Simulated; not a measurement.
GaGeNH6: results and run times by method

GaGeNH6 (SMILES [NH2][GaH][GeH3]) has 9 atoms, and is taken here as neutral and with spin multiplicity 1. A run at the CCSD(T)/def2-TZVPP level (211 basis functions) finished in 1.7 min, on 4 threads of an Arm Neoverse V2. Every run below took under five minutes.

Neighbour distances include: Ga–Ge 2.43 Å, Ga–N 1.82 Å, Ge–H 1.54 Å, Ga–H 1.57 Å. Single points, run with an electronic-structure code. Each one ran with 4 threads of an Arm Neoverse V2.

Method     Basis                       Energy (hartree)  Correlation energy (hartree)  HOMO–LUMO gap (eV)  Dipole (D)  Wall time  Notes
LDA        def2-TZVPP (211 functions)  −4053.57696       –                             4.34                –           0.95 s
BLYP-D4    def2-TZVPP (211 functions)  −4060.36971       –                             4.32                –           1.6 s
B97M-V     def2-TZVPP (211 functions)  −4059.49722       –                             4.70                –           7.5 s
r²SCAN-D4  def2-TZVPP (211 functions)  −4060.21071       –                             4.82                1.34        3.9 s      also forces
HSE06-D4   def2-TZVPP (211 functions)  −4059.67852       –                             5.63                –           2.8 s
PBE0-D4    def2-TZVPP (211 functions)  −4059.68249       –                             6.41                –           2.5 s
ωB97X-V    def2-TZVPP (211 functions)  −4059.87598       –                             10.62               –           6.5 s
PBE-QIDH   def2-TZVPP (211 functions)  −4059.00665       –                             –                   –           4.4 s      19 frozen orbitals
MP2        def2-QZVPP (415 functions)  −4057.93101       −1.24445                      –                   –           17 s       19 frozen orbitals
RPA@PBE    def2-TZVPP (211 functions)  −4057.68750       −1.15618                      –                   –           4.0 s      19 frozen orbitals
CCSD(T)    def2-TZVPP (211 functions)  −4057.36751       −0.76663                      –                   –           1.7 min    19 frozen orbitals

With matching settings and hardware, PBE-QIDH/def2-TZVPP took about 2.8 times as long as BLYP-D4/def2-TZVPP, RPA@PBE/def2-TZVPP about 2.6 times and CCSD(T)/def2-TZVPP about 65 times. No ratio to BLYP-D4/def2-TZVPP is drawn for r²SCAN-D4/def2-TZVPP or MP2/def2-QZVPP, since the runs differ in settings.

The CCSD(T)/def2-TZVPP run was launched with:
    dft run in.yaml --threads 4 --pin off --events-out ev --progress --plain --max-ram 10444MiB

Times are wall-clock times, each measured once on a shared host, where other jobs can slow it. The program was a development build of December 2026, and later builds may differ in speed. Unless noted, its times include a search for a lower state from other starts. Results belong to these settings; their convergence is not shown here.
